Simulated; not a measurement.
# How long does PBE0 take for NaAlH2O2?

NaAlH2O2 has 6 atoms, and is taken here as neutral and with spin multiplicity 1. A geometry optimisation at the PBE0-D4/def2-TZVP level (143 basis functions) took 46 s, on 2 threads of an Arm Neoverse V1.

Neighbour distances at the start: Al–O 1.68 to 1.74 Å, Na–O 2.00 Å, Al–H 1.61 Å, O–H 0.97 Å. Geometry optimisation, computed with an electronic-structure code. Settings: def2-TZVP (143 functions). PBE0-D4 took 46 s on 2 threads of an Arm Neoverse V1. Result: energy −556.20092 hartree, dipole 7.68 D.

Neighbour distances at the start: Al–O 1.85 to 1.93 Å, Na–O 2.23 Å, Al–H 1.79 Å, O–H 1.07 Å. Geometry optimisation, computed with an electronic-structure code. Settings: def2-SVP (71 functions). PBE-D4 took 13 s on 2 threads of an Arm Neoverse V1. Result: energy −555.82752 hartree, dipole 7.59 D.

The PBE0-D4/def2-TZVP run was launched with `dft run in.yaml --threads 2 --pin off --events-out ev --progress --plain --max-ram 4352MiB`.

Each time is the wall time of a single run on a shared host, where other jobs can slow it. The program was a development build of December 2026, and later builds may differ in speed. Unless noted, its times include a search for a lower state from other starts. The results hold for the settings shown, and need not be converged.
